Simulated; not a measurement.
# The cost of calculations on Sr8Ti7BiO23

The system is a supercell of composition Sr8Ti7BiO23. A run at the r²SCAN level (39 atoms, 1×1×1 shifted k mesh) took 58 s, on 8 threads of an AMD EPYC 7R43 (Zen 3). Every run below took under five minutes.

Starting cell: 39 atoms, edges of 7.783 Å, angles of 90°, 12.09 Å³ per atom. Relaxation of the atoms, run with an electronic-structure code. Further output: populations and fields on a grid. Settings: plane waves to 420 eV with PAW; a 1×1×1 shifted k mesh; spin-polarised; symmetry off. PBEsol took 72 s on 8 threads of an Intel Xeon 6975P-C (Granite Rapids). Result: gap 0.74 eV, net moment 1.00 μB.

Cell: 39 atoms, edges of 7.783 Å, angles of 90°, 12.09 Å³ per atom. Its atoms' positions may differ from those above. Single point with forces, populations and analysis of states, run with an electronic-structure code. Settings: plane waves to 500 eV with PAW; a 1×1×1 shifted k mesh; spin-polarised; symmetry off. r²SCAN took 58 s on 8 threads of an AMD EPYC 7R43 (Zen 3). Result: gap 0.21 eV, largest force 0.194 eV/Å, net moment 1.00 μB.

The r²SCAN run was launched with `dft run in.yaml --threads 8 --pin off --max-ram 13300MiB --runs-dir r --events-out ev --progress --plain`.

Times are wall-clock times, each measured once on a shared host, where other jobs can slow it. The times of the program are those of a development build of December 2026. With spin, its times can include a search for a lower state. Gaps lie between the cell's highest filled and lowest empty level on the k mesh. The 1×1×1 mesh is coarse, and a denser one would cost more. Some runs may not have reached the lowest state. Results belong to these settings; their convergence is not shown here.
